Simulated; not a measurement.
# C4H8BrF at 2 levels of theory: results, times and hardware

C4H8BrF (SMILES CCC(Br)CF) has 14 atoms, and is taken here as neutral and with spin multiplicity 1. A run at the r²SCAN-D4/def2-SVP level (142 basis functions) finished in 1.6 s, on 4 threads of an Arm Neoverse V2. Every run below took under ten seconds.

Neighbour distances: C–Br 1.96 Å, C–F 1.37 Å, C–C 1.52 Å, C–H 1.09 to 1.10 Å. Single points, computed with an electronic-structure code. Hardware for each run: 4 threads of an Arm Neoverse V2.

| Method | Basis | Energy (hartree) | Wall time | Notes |
| --- | --- | --- | --- | --- |
| r²SCAN-D4 | def2-SVP (142 functions) | −2830.58868 | 1.6 s | no search from other starts |
| HF | STO-3G (51 functions) | −2796.99779 | 0.16 s |  |

No ratio is drawn from the two times, since the runs differ in settings.

The r²SCAN-D4/def2-SVP run was launched with `dft run input.yaml --threads 4 --pin off --max-ram 7830MiB --events-out events.jsonl --progress --plain --runs-dir runs`.

Times are wall-clock times, each measured once on a host shared with other jobs, which makes it rough. The times of the program are those of a development build of December 2026. Unless noted, its times include a search for a lower state from other starts. The results hold for the settings shown, and need not be converged.
